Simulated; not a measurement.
What r²SCAN and CCSD(T) cost for C3H6BrF3Si

C3H6BrF3Si (SMILES C[SiH](Br)CC(F)(F)F) has 14 atoms, and is taken here as neutral and with spin multiplicity 1. A run at the CCSD(T)/def2-SVP level (164 basis functions) needed 3.0 min, on 2 threads of an Arm Neoverse V2. Every run below took under five minutes.

Neighbour distances include: Si–Br 2.26 Å, Si–C 1.87 to 1.91 Å, C–F 1.34 to 1.35 Å, C–C 1.51 Å. Single points, computed with an electronic-structure code. Hardware for each run: 2 threads of an Arm Neoverse V2.

Method   Basis                       Energy (hartree)  Correlation energy (hartree)  Wall time  Notes
MP2      def2-TZVPP (360 functions)  −3278.69031       −1.64414                      29 s       20 frozen orbitals
CCSD(T)  def2-SVP (164 functions)    −3277.49355       −1.37224                      3.0 min    20 frozen orbitals

No cost ratio is given, since the runs differ in settings.

Another geometry was used too. Neighbour distances include: Si–Br 2.23 Å, Si–C 1.89 to 1.91 Å, C–F 1.34 to 1.35 Å, C–C 1.49 Å. Single point, run with an electronic-structure code. Settings: def2-SVP (164 functions); no search from other starts. r²SCAN-D4 took 5.4 s on 2 threads of an Arm Neoverse V2. Result: energy −3280.24965 hartree, HOMO–LUMO gap 7.07 eV.

The CCSD(T)/def2-SVP run was launched with:
    dft run input.yaml --threads 2 --pin off --max-ram 5220MiB --events-out events.jsonl --progress --plain --runs-dir runs

Times are wall-clock times, each measured once on a shared host, where other jobs can slow it. The times of the program are those of a development build of December 2026. Unless noted, its times include a search for a lower state from other starts. The results hold for the settings shown, and need not be converged.
